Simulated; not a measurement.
# What PBEsol and HSE06 cost for NbIn30As32

The system is a supercell of composition NbIn30As32 with a charge of +1 per cell. A run at the HSE06 level (63 atoms, 1×1×1 shifted k mesh) took 2.2 min, on one NVIDIA GB300 GPU and 8 threads of an Arm Neoverse V2.

Cell: 63 atoms, edges of 12.175 Å, angles of 90°, 28.64 Å³ per atom. Single point with forces, populations and analysis of states, computed with an electronic-structure code. Settings: plane waves to 420 eV with PAW; a 1×1×1 shifted k mesh; no spin polarisation; symmetry off. HSE06 took 2.2 min on one NVIDIA GB300 GPU and 8 threads of an Arm Neoverse V2. Result: largest force 0.222 eV/Å.

At one k point in this cell, the results of HSE06 may be off.

Starting cell: 63 atoms, edges of 12.175 Å, angles of 90°, 28.64 Å³ per atom. Its atoms' positions may differ from those above. Relaxation of the atoms, run with an electronic-structure code. Further output: populations. Settings: plane waves to 420 eV with PAW; a 1×1×1 shifted k mesh; no spin polarisation; symmetry off. PBEsol took 7.2 s on one NVIDIA GB200 GPU and 8 threads of an Arm Neoverse V2. Result: no gap.

The HSE06 run was launched with `dft run in.yaml --threads 8 --pin off --max-ram 118750MiB --runs-dir r --events-out ev --progress --plain --backend cuda --devices 0,`.

Times are wall-clock times, each measured once on a shared host, where other jobs can slow it. Other jobs may have used the GPU too. The program was a development build of December 2026, and later builds may differ in speed. The 1×1×1 mesh is coarse, and a denser one would cost more. Results belong to these settings; their convergence is not shown here.
